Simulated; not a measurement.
# The cost of calculations on SrHf7HO16

The system is a supercell of composition SrHf7HO16. A run at the HSE06 level (25 atoms, 1×1×1 shifted k mesh) finished in 55 s, on one NVIDIA H100 GPU and 2 threads of an AMD EPYC 7R13 (Zen 3), building on an earlier run.

Cell: 25 atoms, edges of 7.471, 6.784 and 7.336 Å, angles of 63.8°, 65.7° and 61.7°, 11.36 Å³ per atom. Single points with forces, run with an electronic-structure code. Settings: a 1×1×1 shifted k mesh; spin-polarised; total moment held. Each run used one NVIDIA H100 GPU and 2 threads of an AMD EPYC 7R13 (Zen 3).

| Method | Basis | Gap (eV) | Largest force (eV/Å) | Net moment (μB) | Wall time | Notes |
| --- | --- | --- | --- | --- | --- | --- |
| PBE | PAW (an earlier set), 550 eV | 0.23 | 0.020 | 1.00 | 5.8 s |  |
| r²SCAN | PAW (an earlier set), 500 eV | 0.39 | 0.494 | 1.00 | 7.3 s |  |
| HSE06 | PAW (an earlier set), 420 eV | 1.43 | 0.882 | 1.00 | 55 s | started from an earlier run; also populations, field gradients and analysis of states |

No ratio to PBE is drawn for r²SCAN or HSE06, since the runs differ in settings. At one k point in this cell, the results of HSE06 may be off.

Each time is the wall time of a single run on a shared host, where other jobs can slow it. Other jobs may have used the GPU too. The times of the program are those of a development build of December 2026. With spin, its times can include a search for a lower state. Gaps lie between the cell's highest filled and lowest empty level on the k mesh. The 1×1×1 mesh is coarse, and a denser one would cost more. The results hold for the settings shown, and need not be converged.
